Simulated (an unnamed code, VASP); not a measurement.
# Tl2Te2 at 3 levels of theory: results, times and hardware

The system is a slab of composition Tl2Te2. A run at the HSE06 level (4 atoms, 6×6×1 k mesh) finished in 2.7 min in the unnamed code, on one NVIDIA H100 GPU and 2 threads of an AMD EPYC 7R13 (Zen 3).

Cell: 4 atoms, edges of 4.460, 4.460 and 34.282 Å, angles of 90°, 90° and 120°. Single points with forces, stress and bands on a path, run with the unnamed code. Settings: a 6×6×1 k mesh; no spin polarisation.
- PBE (plane waves to 420 eV with PAW): 8.7 s on 2 threads of an Intel Xeon Platinum 8375C (Ice Lake); gap 0.64 eV, largest force 0.168 eV/Å
- r²SCAN (plane waves to 500 eV with PAW): 21 s on 2 threads of an Intel Xeon Platinum 8375C (Ice Lake); gap 0.85 eV, largest force 0.002 eV/Å
- HSE06 (plane waves to 420 eV with PAW): 2.7 min on one NVIDIA H100 GPU and 2 threads of an AMD EPYC 7R13 (Zen 3); gap 1.10 eV, largest force 0.120 eV/Å

No ratio to PBE is drawn for r²SCAN or HSE06, since the runs differ in hardware or settings. From PBE to HSE06 the gap goes from 0.64 to 1.10 eV.

The cell is the same as above. Single points with forces and stress, computed with VASP 6.6.1. Settings: a 6×6×1 k mesh; no spin polarisation.
- PBE (plane waves to 400 eV with PAW (Te, Tl_d)): gap 0.62 eV, largest force 0.173 eV/Å
- r²SCAN (plane waves to 440 eV with PAW (Te, Tl_d)): gap 0.83 eV, largest force 0.006 eV/Å
- HSE06 (plane waves to 400 eV with PAW (Te, Tl_d)): gap 1.05 eV, largest force 0.132 eV/Å

From PBE to HSE06 the gap goes from 0.62 to 1.05 eV.

Each step of the HSE06 (VASP) run was launched with `mpirun -np 4 vasp_std > vasp.out`.

Each time is the wall time of a single run on a shared host, where other jobs can slow it. Other jobs may have used the GPU too. The unnamed code was a development build of December 2026, and later builds may differ in speed. Gaps lie between the cell's highest filled and lowest empty level on the k mesh. The results hold for the settings shown, and need not be converged.
